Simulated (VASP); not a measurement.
# Rb2GeBr6 at 2 levels of theory: results, times and hardware

The system is a crystal of composition Rb2GeBr6. A run at the r²SCAN level (9 atoms, 6×6×4 k mesh) finished in 21 min in VASP, with 1 MPI rank on an Intel Xeon.

Cell: 9 atoms, space group P-3m1, edges of 7.517, 7.517 and 7.085 Å, angles of 90°, 90° and 120°, 38.53 Å³ per atom. Single points with forces and stress, computed with VASP 6.6.1. Settings: a 6×6×4 k mesh; no spin polarisation.

| Method | Basis | Gap (eV) | Pressure (GPa) | Largest force (eV/Å) | Wall time | Hardware |
| --- | --- | --- | --- | --- | --- | --- |
| PBE | PAW (Br, Ge_d, Rb_sv), 500 eV | 0.96 | 0.0 | 0.006 | 8.4 min | 1 MPI rank, AMD EPYC 7R13 (Zen 3) |
| r²SCAN | PAW (Br, Ge_d, Rb_sv), 550 eV | 1.26 | −0.9 | 0.190 | 21 min | 1 MPI rank, Intel Xeon |

No ratio is drawn from the two times, since the runs differ in hardware and settings. The time of r²SCAN includes a first step with PBE, which took 6.1 min.

Each step of the r²SCAN run was launched with `mpirun -np 1 vasp_std > vasp.out`.

Times are wall-clock times, each measured once on a shared host, where other jobs can slow it. Gaps are read on the k mesh, which can miss the band edges. Results belong to these settings; their convergence is not shown here.
